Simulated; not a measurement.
# What r²SCAN and CCSD(T) cost for CHNaOSn

CHNaOSn has 5 atoms, and is taken here as neutral and with spin multiplicity 3, which need not be its ground state. A run at the CCSD(T)/def2-TZVPP level (158 basis functions) needed 6.1 min, on 1 thread of an Intel Xeon at 2.5 GHz (Skylake/Cascade Lake). Every run below took under ten minutes.

Neighbour distances include: Na–Sn 3.16 Å, Sn–C 2.30 Å, Na–O 2.22 Å, Na–C 2.82 Å. Single points, computed with an electronic-structure code. Settings: unrestricted; core potential. Hardware for each run: 1 thread of an Intel Xeon at 2.5 GHz (Skylake/Cascade Lake).

| Method | Basis | Energy (hartree) | Correlation energy (hartree) | Dipole (D) | Wall time | Notes |
| --- | --- | --- | --- | --- | --- | --- |
| PBE0 | def2-TZVPD (177 functions) | −490.33681 | – | 5.56 | 34 s | also forces |
| CCSD(T) | def2-TZVPP (158 functions) | −489.44853 | −0.87987 | – | 6.1 min | 7 frozen orbitals |

No cost ratio is given, since the runs differ in settings.

Another geometry was used too. Neighbour distances include: Na–Sn 3.14 Å, Sn–C 2.17 Å, Na–O 2.01 Å, Na–C 2.72 Å. Single point, computed with an electronic-structure code. Settings: def2-SVP (74 functions); unrestricted; no search from other starts; core potential. r²SCAN-D4 took 6.3 s on 1 thread of an Intel Xeon at 2.5 GHz (Skylake/Cascade Lake). Result: energy −490.35201 hartree.

The CCSD(T)/def2-TZVPP run was launched with `dft run input.yaml --threads 1 --pin off --max-ram 2610MiB --events-out events.jsonl --progress --plain --runs-dir runs`.

Each time is the wall time of a single run on a shared host, where other jobs can slow it. The times of the program are those of a development build of December 2026. Unless noted, its times include a search for a lower state from other starts. Results belong to these settings; their convergence is not shown here.
